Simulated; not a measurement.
How long does r²SCAN take for AlSi2NH?

AlSi2NH (SMILES [N-]1[Al]2[Si][SiH]12) has 5 atoms, and is taken here with a charge of −1 and with spin multiplicity 1. A run at the r²SCAN-D4/def2-SVPD level (100 basis functions) took 3.3 s, on 1 thread of an Intel Xeon at 2.7 GHz. Every run below took under ten seconds.

Neighbour distances include: Si–Si 2.21 Å, Al–Si 2.45 to 2.58 Å, Si–N 1.67 Å, Al–N 1.80 Å. Single points, run with an electronic-structure code. Hardware for each run: 1 thread of an Intel Xeon at 2.7 GHz.

Method     Basis                      Energy (hartree)  HOMO–LUMO gap (eV)  Wall time  Notes
r²SCAN-D4  def2-SVPD (100 functions)  −876.33522        0.01                3.3 s      no search from other starts
HF         STO-3G (33 functions)      −864.12611        –                   0.67 s

No ratio is drawn from the two times, since the runs differ in settings. The highest filled level lies above zero in at least one run, where the extra charge is then held only by the finite basis.

The r²SCAN-D4/def2-SVPD run was launched with:
    dft run input.yaml --threads 1 --pin off --max-ram 2610MiB --events-out events.jsonl --progress --plain --runs-dir runs

Each time is the wall time of a single run on a shared host, where other jobs can slow it. The program was a development build of December 2026, and later builds may differ in speed. Unless noted, its times include a search for a lower state from other starts. Results belong to these settings; their convergence is not shown here.
